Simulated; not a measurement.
# LiBNS2: results and run times by method

LiBNS2 (SMILES [Li][B][N]S[S]) has 5 atoms, and is taken here as neutral and with spin multiplicity 2. A run at the r²SCAN-D4/def2-SVP level (73 basis functions) finished in 4.2 s, on 1 thread of an Arm Neoverse V1. Every run below took under ten seconds.

Neighbour distances: S–S 1.95 Å, N–S 1.62 Å, B–N 1.27 Å, Li–B 2.01 Å. Single points, computed with an electronic-structure code. Settings: unrestricted. Each one ran with 1 thread of an Arm Neoverse V1.

| Method | Basis | Energy (hartree) | Wall time | Notes |
| --- | --- | --- | --- | --- |
| r²SCAN-D4 | def2-SVP (73 functions) | −883.06172 | 4.2 s | no search from other starts |
| HF | STO-3G (33 functions) | −871.75552 | 0.91 s |  |

No cost ratio is given, since the runs differ in settings.

The r²SCAN-D4/def2-SVP run was launched with `dft run input.yaml --threads 1 --pin off --max-ram 2610MiB --events-out events.jsonl --progress --plain --runs-dir runs`.

Each time is the wall time of a single run on a shared host, where other jobs can slow it. The times of the program are those of a development build of December 2026. Unless noted, its times include a search for a lower state from other starts. Results belong to these settings; their convergence is not shown here.
